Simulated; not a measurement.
# Timings for C4H4O2Ti: r²SCAN, CCSD(T) and more

C4H4O2Ti has 11 atoms, and is taken here as neutral and with spin multiplicity 1. A run at the CCSD(T)/def2-SVP level (135 basis functions) took 67 s, on 2 threads of an Arm Neoverse V2. Every run below took under five minutes.

Neighbour distances include: Ti–O 1.78 Å, Ti–C 1.95 to 2.07 Å, C–O 1.33 Å, C–C 1.23 to 1.33 Å. Single points, run with an electronic-structure code. Hardware for each run: 2 threads of an Arm Neoverse V2.

| Method | Basis | Energy (hartree) | Correlation energy (hartree) | Wall time | Notes |
| --- | --- | --- | --- | --- | --- |
| MP2 | def2-TZVPP (306 functions) | −1153.50392 | −1.51851 | 18 s | 11 frozen orbitals |
| CCSD(T) | def2-SVP (135 functions) | −1152.76383 | −1.26162 | 67 s | 11 frozen orbitals |

No cost ratio is given, since the runs differ in settings.

Another geometry was used too. Neighbour distances include: Ti–O 1.71 Å, Ti–C 1.98 to 2.03 Å, C–O 1.36 Å, C–C 1.21 to 1.35 Å. Single point, run with an electronic-structure code. Settings: def2-SVP (135 functions); no search from other starts. r²SCAN-D4 took 3.9 s on 2 threads of an Arm Neoverse V2. Result: energy −1154.14556 hartree, HOMO–LUMO gap 2.94 eV.

The CCSD(T)/def2-SVP run was launched with `dft run input.yaml --threads 2 --pin off --max-ram 6090MiB --events-out events.jsonl --progress --plain --runs-dir runs`.

Each time is the wall time of a single run on a host shared with other jobs, which makes it rough. The times of the program are those of a development build of December 2026. Unless noted, its times include a search for a lower state from other starts. Results belong to these settings; their convergence is not shown here.
